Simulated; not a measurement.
# What HF and r²SCAN cost for C5H6ClF

C5H6ClF (SMILES FC1C(Cl)C2CC12) has 13 atoms, and is taken here as neutral and with spin multiplicity 1. A run at the r²SCAN-D4/def2-SVP level (132 basis functions) took 2.2 s, on 4 threads of an Arm Neoverse V1. Every run below took under ten seconds.

Neighbour distances: C–Cl 1.78 Å, C–F 1.37 Å, C–C 1.50 to 1.55 Å, C–H 1.08 to 1.09 Å. Single points, run with an electronic-structure code. Each run used 4 threads of an Arm Neoverse V1.
- r²SCAN-D4 (def2-SVP, 132 functions; no search from other starts): 2.2 s; energy −753.57390 hartree
- HF (STO-3G, 45 functions): 0.20 s; energy −743.08504 hartree

No cost ratio is given, since the runs differ in settings.

The r²SCAN-D4/def2-SVP run was launched with `dft run input.yaml --threads 4 --pin off --max-ram 7830MiB --events-out events.jsonl --progress --plain --runs-dir runs`.

Times are wall-clock times, each measured once on a shared host, where other jobs can slow it. The times of the program are those of a development build of December 2026. Unless noted, its times include a search for a lower state from other starts. Results belong to these settings; their convergence is not shown here.
